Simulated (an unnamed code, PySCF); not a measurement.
# What r²SCAN and CCSD(T) cost for C7H4FN

C7H4FN (SMILES C#Cc1cccc(F)n1) has 13 atoms, and is taken here as neutral and with spin multiplicity 1. A run at the CCSD(T)/def2-SVP level (146 basis functions) took 13 s in the unnamed code, on 4 threads of an AMD EPYC 9R45 (Zen 5).

Neighbour distances: C–F 1.33 Å, C–N 1.31 to 1.35 Å, C–C 1.21 to 1.44 Å, C–H 1.07 to 1.09 Å. Single points, computed with the unnamed code. Each one ran with 4 threads of an AMD EPYC 9R45 (Zen 5).
- MP2 (def2-TZVPP, 335 functions; 9 frozen orbitals): 4.5 s; energy −422.89477 hartree, correlation energy −1.51069 hartree
- CCSD(T) (def2-SVP, 146 functions; 9 frozen orbitals): 13 s; energy −422.21465 hartree, correlation energy −1.31334 hartree

No cost ratio is given, since the runs differ in settings.

Another geometry was used too. Neighbour distances: C–F 1.34 Å, C–N 1.31 to 1.33 Å, C–C 1.20 to 1.42 Å, C–H 1.05 to 1.08 Å. TDDFT calculation with polarisability and fields on a grid, computed with PySCF 2.14.0 (with in-house routines). Settings: def2-SVPD (215 functions); density fitting; PBE0 (6 singlets and 2 triplets). Result: lowest singlet excitation 4.96 eV, HOMO–LUMO gap 5.64 eV.

Neighbour distances: C–F 1.34 Å, C–N 1.31 to 1.33 Å, C–C 1.20 to 1.42 Å, C–H 1.05 to 1.08 Å. Single point, computed with the unnamed code. Settings: def2-SVP (146 functions); no search from other starts. r²SCAN-D4 took 0.74 s on 4 threads of an AMD EPYC 9R45 (Zen 5). Result: energy −423.13010 hartree.

The CCSD(T)/def2-SVP run was launched with `dft run input.yaml --threads 4 --pin off --max-ram 7830MiB --events-out events.jsonl --progress --plain --runs-dir runs`.

Each time is the wall time of a single run on a shared host, where other jobs can slow it. The unnamed code was a development build of December 2026, and later builds may differ in speed. Unless noted, its times include a search for a lower state from other starts. Results belong to these settings; their convergence is not shown here.
